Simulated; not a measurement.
# Timings for AlSi8PH16: PBE, PBE-QIDH and more

AlSi8PH16 has 26 atoms, and is taken here with a charge of +1 and with spin multiplicity 2. A run at the PBE-QIDH/def2-TZVP level (466 basis functions) finished in 11 s, on one NVIDIA H100 GPU and 2 threads of an AMD EPYC 7R13 (Zen 3), building on an earlier run.

Neighbour distances include: Si–P 2.31 Å, Si–Si 2.35 to 2.36 Å, Al–Si 2.48 to 2.49 Å, P–H 1.43 Å. Single points, run with an electronic-structure code. Settings: def2-TZVP (466 functions); unrestricted; no search from other starts; density fitting. Each run used one NVIDIA H100 GPU and 2 threads of an AMD EPYC 7R13 (Zen 3).
- PBE-D4 (started from an earlier run): 8.0 s; energy −2907.73748 hartree
- PBE0-D4: 15 s; energy −2908.01761 hartree
- PBE-QIDH (50 frozen orbitals; started from an earlier run): 11 s; energy −2907.07762 hartree

No ratio to PBE-D4 is drawn for PBE0-D4 or PBE-QIDH, because of different settings or a start from an earlier run.

The PBE-QIDH run was launched with `dft run in.yaml --threads 2 --pin off --events-out ev --progress --plain --max-ram 32768MiB --backend cuda --devices 0, --max-vram 18GiB`.

Times are wall-clock times, each measured once on a host shared with other jobs, which makes it rough. Other jobs may have used the GPU too. The program was a development build of December 2026, and later builds may differ in speed. The results hold for the settings shown, and need not be converged.
